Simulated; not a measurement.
# How long does CCSD(T) take for C7H4ClN?

C7H4ClN (SMILES C#Cc1cccnc1Cl) has 13 atoms, and is taken here as neutral and with spin multiplicity 1. A run at the CCSD(T)/def2-SVP level (150 basis functions) finished in 49 s, on 2 threads of an Intel Xeon Platinum 8375C (Ice Lake). Every run below took under a minute.

Neighbour distances: C–Cl 1.75 Å, C–N 1.31 to 1.34 Å, C–C 1.21 to 1.43 Å, C–H 1.07 to 1.10 Å. Single points, run with an electronic-structure code. Each run used 2 threads of an Intel Xeon Platinum 8375C (Ice Lake).

| Method | Basis | Energy (hartree) | Correlation energy (hartree) | Wall time | Notes |
| --- | --- | --- | --- | --- | --- |
| MP2 | def2-TZVPP (346 functions) | −782.86683 | −1.45923 | 22 s | 13 frozen orbitals |
| CCSD(T) | def2-SVP (150 functions) | −782.17082 | −1.27890 | 49 s | 13 frozen orbitals |

No ratio is drawn from the two times, since the runs differ in settings.

Another geometry was used too. Neighbour distances: C–Cl 1.72 Å, C–N 1.31 to 1.32 Å, C–C 1.20 to 1.41 Å, C–H 1.05 to 1.08 Å. Single point, computed with an electronic-structure code. Settings: def2-SVP (150 functions); no search from other starts. r²SCAN-D4 took 2.8 s on 2 threads of an Intel Xeon Platinum 8375C (Ice Lake). Result: energy −783.43311 hartree, HOMO–LUMO gap 4.10 eV.

The CCSD(T)/def2-SVP run was launched with `dft run input.yaml --threads 2 --pin off --max-ram 5220MiB --events-out events.jsonl --progress --plain --runs-dir runs`.

Each time is the wall time of a single run on a shared host, where other jobs can slow it. The program was a development build of December 2026, and later builds may differ in speed. Unless noted, its times include a search for a lower state from other starts. The results hold for the settings shown, and need not be converged.
